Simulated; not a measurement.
# KGeBr3: results and run times by method

The system is a crystal of composition KGeBr3. A run at the HSE06 level (5 atoms, 4×4×4 k mesh) finished in 55 s, on 4 threads of an Arm Neoverse V1. Every run below took under a minute.

Cell: 5 atoms, space group Pm-3m, edges of 5.525 Å, angles of 90°, 33.74 Å³ per atom. Single points with forces, stress and bands on a path, run with an electronic-structure code. Settings: no spin polarisation. Each run used 4 threads of an Arm Neoverse V1.
- PBE (plane waves to 420 eV with PAW; 6×6×6 mesh): 2.2 s; gap 0.56 eV, pressure 0.2 GPa
- r²SCAN (plane waves to 500 eV with PAW; 6×6×6 mesh): 5.3 s; gap 0.67 eV, pressure −0.6 GPa
- HSE06 (plane waves to 420 eV with PAW; 4×4×4 mesh): 55 s; gap 1.02 eV, pressure 0.0 GPa

No ratio to PBE is drawn for r²SCAN or HSE06, since the runs differ in settings.

The HSE06 run was launched with `dft run input.yaml --threads 4 --pin off --max-ram 4608MiB --backend cpu --events-out ev --progress --plain --runs-dir out`.

Times are wall-clock times, each measured once on a shared host, where other jobs can slow it. The program was a development build of December 2026, and later builds may differ in speed. Gaps are read on the k mesh, which can miss the band edges. The results hold for the settings shown, and need not be converged.
